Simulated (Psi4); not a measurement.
What r²SCAN and CCSD cost for CH4ClSi

CH4ClSi (SMILES C[SiH-]Cl) has 7 atoms, and is taken here with a charge of −1 and with spin multiplicity 3, which need not be its ground state. A run at the CCSD/6-311+G** level (106 basis functions) needed 1.8 min in Psi4, on 1 thread of an Intel Xeon Platinum 8488C (Sapphire Rapids).

Neighbour distances: Si–Cl 2.29 Å, Si–C 1.92 Å, Si–H 1.50 Å, C–H 1.09 Å. Single points, computed with Psi4 1.11. Settings: 6-311+G** (106 functions); unrestricted.

Method  Energy (hartree)  Correlation energy (hartree)  Wall time  Hardware                                               Notes
r²SCAN  −790.12269        –                             57 s       1 thread, Intel Xeon Gold 6455B (Sapphire Rapids)      also forces
B3LYP   −790.24583        –                             25 s       1 thread, Intel Xeon Gold 6455B (Sapphire Rapids)
PBE0    −789.88002        –                             30 s       1 thread, Intel Xeon Gold 6455B (Sapphire Rapids)      also forces
CCSD    −789.03655        −0.42292                      1.8 min    1 thread, Intel Xeon Platinum 8488C (Sapphire Rapids)  11 frozen orbitals

No ratio to r²SCAN is drawn for B3LYP, PBE0 or CCSD, since the runs differ in hardware or settings. The highest filled level lies above zero in at least one run, where the extra charge is then held only by the finite basis.

The CCSD run was launched with:
    python calc.py

Times are wall-clock times, each measured once on a host shared with other jobs, which makes it rough. Results belong to these settings; their convergence is not shown here.
